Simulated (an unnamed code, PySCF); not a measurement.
# What r²SCAN and CCSD(T) cost for C8H7N

C8H7N (SMILES C#Cc1ccccc1N) has 16 atoms, and is taken here as neutral and with spin multiplicity 1. A run at the CCSD(T)/def2-SVP level (161 basis functions) finished in 95 s in the unnamed code, on 2 threads of an Arm Neoverse V2.

Neighbour distances: C–N 1.37 Å, C–C 1.22 to 1.43 Å, N–H 1.01 Å, C–H 1.07 to 1.09 Å. Single points, computed with the unnamed code. Each run used 2 threads of an Arm Neoverse V2.

| Method | Basis | Energy (hartree) | Correlation energy (hartree) | Wall time | Notes |
| --- | --- | --- | --- | --- | --- |
| MP2 | def2-TZVPP (377 functions) | −362.99390 | −1.45258 | 21 s | 9 frozen orbitals |
| CCSD(T) | def2-SVP (161 functions) | −362.44073 | −1.29729 | 95 s | 9 frozen orbitals |

No ratio is drawn from the two times, since the runs differ in settings.

Another geometry was used too. Neighbour distances: C–N 1.38 Å, C–C 1.20 to 1.42 Å, N–H 1.01 Å, C–H 1.05 to 1.08 Å. TDDFT calculation with polarisability, computed with PySCF 2.14.0 (with in-house routines). Settings: def2-SVPD (236 functions); density fitting; PBE0 (6 singlets and 2 triplets). Result: lowest singlet excitation 4.33 eV, HOMO–LUMO gap 5.19 eV.

Another geometry was used too. Neighbour distances: C–N 1.37 Å, C–C 1.20 to 1.42 Å, N–H 1.01 Å, C–H 1.05 to 1.08 Å. Single point, computed with the unnamed code. Settings: def2-SVP (161 functions); no search from other starts. r²SCAN-D4 took 4.2 s on 2 threads of an Arm Neoverse V2. Result: energy −363.27879 hartree, HOMO–LUMO gap 3.69 eV.

The CCSD(T)/def2-SVP run was launched with `dft run input.yaml --threads 2 --pin off --max-ram 5220MiB --events-out events.jsonl --progress --plain --runs-dir runs`.

Times are wall-clock times, each measured once on a host shared with other jobs, which makes it rough. The unnamed code was a development build of December 2026, and later builds may differ in speed. Unless noted, its times include a search for a lower state from other starts. The results hold for the settings shown, and need not be converged.
